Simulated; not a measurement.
# C34H30S6Si2: results and run times by method

C34H30S6Si2 (SMILES C[Si](C)(C)C#Cc1ccc(-c2ccc(-c3ccc(-c4ccc(-c5ccc(-c6ccc(C#C[Si](C)(C)C)s6)s5)s4)s3)s2)s1) has 72 atoms, and is taken here as neutral and with spin multiplicity 1. A run at the RPA@PBE/def2-SVP level (770 basis functions) needed 12 s, on one NVIDIA H100 GPU and 4 threads of an AMD EPYC 7R13 (Zen 3), building on an earlier run. Every run below took under a minute.

Neighbour distances: C–S 1.75 to 1.76 Å, Si–C 1.85 to 1.89 Å, C–C 1.24 to 1.44 Å, C–H 1.10 to 1.11 Å. Single points, computed with an electronic-structure code. Hardware for each run: one NVIDIA H100 GPU and 4 threads of an AMD EPYC 7R13 (Zen 3).

| Method | Basis | Energy (hartree) | Correlation energy (hartree) | HOMO–LUMO gap (eV) | Dipole (D) | Wall time | Notes |
| --- | --- | --- | --- | --- | --- | --- | --- |
| PBE-D4 | def2-TZVP (1530 functions) | −4279.49060 | – | 1.39 | – | 8.5 s | no search from other starts; density fitting; started from an earlier run |
| r²SCAN-D4 | def2-SVP (770 functions) | −4279.00211 | – | 1.55 | 0.08 | 6.0 s | no search from other starts; density fitting; started from an earlier run; also forces |
| HF | 6-31G (470 functions) | −4266.96805 | – | 6.78 | – | 2.7 s | no search from other starts; density fitting |
| B3LYP-D4 | 6-31G (470 functions) | −4281.35419 | – | 2.38 | – | 4.0 s | no search from other starts; density fitting |
| HSE06-D4 | def2-SVP (770 functions) | −4277.26839 | – | 1.99 | – | 7.5 s | no search from other starts; density fitting; started from an earlier run |
| PBE0-D4 | def2-TZVP (1530 functions) | −4279.81461 | – | 2.58 | – | 10 s | no search from other starts; density fitting; started from an earlier run |
| B2GP-PLYP | STO-3G (272 functions) | −4228.53753 | – | – | – | 6.0 s | 74 frozen orbitals |
| MP2 | def2-SVP (770 functions) | −4271.51058 | −5.49332 | – | – | 24 s | 74 frozen orbitals; no search from other starts; started from an earlier run |
| RPA@PBE | def2-SVP (770 functions) | −4274.26061 | −8.56817 | – | – | 12 s | 74 frozen orbitals; no search from other starts; started from an earlier run |

No ratio to PBE-D4/def2-TZVP is drawn for the higher levels, because of different settings or a start from an earlier run.

The RPA@PBE/def2-SVP run was launched with `dft run in.yaml --threads 4 --pin off --events-out ev --progress --plain --max-ram 46080MiB --backend cuda --devices 0, --max-vram 37GiB`.

Each time is the wall time of a single run on a shared host, where other jobs can slow it. Other jobs may have used the GPU too. The program was a development build of December 2026, and later builds may differ in speed. Unless noted, its times include a search for a lower state from other starts. Results belong to these settings; their convergence is not shown here.
